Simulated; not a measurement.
Si12: results and run times by method

Si12 has 12 atoms, and is taken here as neutral and with spin multiplicity 1. A run at the PBE0-D4/def2-SVP level (216 basis functions) took 24 s, on 4 threads of an Intel Xeon at 2.5 GHz. Every run below took under a minute.

Neighbour distances: Si–Si 2.21 to 2.65 Å. Single points, run with an electronic-structure code. Settings: def2-SVP (216 functions); no search from other starts. Each one ran with 4 threads of an Intel Xeon at 2.5 GHz.

Method     Energy (hartree)  HOMO–LUMO gap (eV)  Wall time  Notes
PBE-D4     −3471.11029       0.23                10 s       started from an earlier run
r²SCAN-D4  −3472.47805       0.33                21 s       started from an earlier run
PBE0-D4    −3471.37508       1.38                24 s

No ratio to PBE-D4 is drawn for r²SCAN-D4 or PBE0-D4, because of different settings or a start from an earlier run.

The PBE0-D4 run was launched with:
    dft run in.yaml --threads 4 --pin off --events-out ev --progress --plain --max-ram 6963MiB

Each time is the wall time of a single run on a host shared with other jobs, which makes it rough. The program was a development build of December 2026, and later builds may differ in speed. Results belong to these settings; their convergence is not shown here.
